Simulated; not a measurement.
What HF and r²SCAN cost for KGeSiH3

KGeSiH3 has 6 atoms, and is taken here as neutral and with spin multiplicity 1. A run at the r²SCAN-D4/def2-SVP level (89 basis functions) needed 10 s, on 2 threads of an Intel Xeon at 2.5 GHz (Skylake/Cascade Lake). Every run below took under a minute.

Neighbour distances: K–Ge 3.92 Å, Ge–Si 2.54 Å, K–Si 3.22 Å. No bond of normal length joins KGeSi, H, H and H, which come within 2.16 Å. Single points, run with an electronic-structure code. Each run used 2 threads of an Intel Xeon at 2.5 GHz (Skylake/Cascade Lake).

Method     Basis                    Energy (hartree)  Wall time  Notes
r²SCAN-D4  def2-SVP (89 functions)  −2967.56784       10 s       no search from other starts
HF         STO-3G (43 functions)    −2931.79331       3.6 s

No ratio is drawn from the two times, since the runs differ in settings. A busy host probably lengthened the runs of r²SCAN-D4/def2-SVP and HF/STO-3G.

The r²SCAN-D4/def2-SVP run was launched with:
    dft run input.yaml --threads 2 --pin off --max-ram 4350MiB --events-out events.jsonl --progress --plain --runs-dir runs

Times are wall-clock times, each measured once on a host shared with other jobs, which makes it rough. The times of the program are those of a development build of December 2026. Unless noted, its times include a search for a lower state from other starts. Results belong to these settings; their convergence is not shown here.
